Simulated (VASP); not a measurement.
As4S at 2 levels of theory: results, times and hardware

The system is a crystal of composition As4S. A run at the r²SCAN+SOC level (5 atoms, 8×8×8 k mesh) finished in 27 min in VASP, with 1 MPI rank on an Intel Xeon.

Cell: 5 atoms, space group P-43m, edges of 4.831 Å, angles of 90°, 22.56 Å³ per atom. Single points with forces and stress, computed with VASP 6.6.1. Settings: an 8×8×8 k mesh.

Method      Basis                Gap (eV)  Pressure (GPa)  Largest force (eV/Å)  Wall time  Hardware                      Notes
PBE         PAW (As, S), 500 eV  none      0.1             0.011                 40 s       1 MPI rank, AMD EPYC (Zen 5)  no spin polarisation
r²SCAN+SOC  PAW (As, S), 550 eV  –         −1.0            0.248                 27 min     1 MPI rank, Intel Xeon        noncollinear spin; also populations and fields on a grid

No ratio is drawn from the two times, since the runs differ in hardware and settings. The time of r²SCAN+SOC includes a first step with PBE, which took 4.3 min.

Each step of the r²SCAN+SOC run was launched with:
    mpirun -np 1 vasp_ncl > vasp.out

Times are wall-clock times, each measured once on a shared host, where other jobs can slow it. The results hold for the settings shown, and need not be converged.
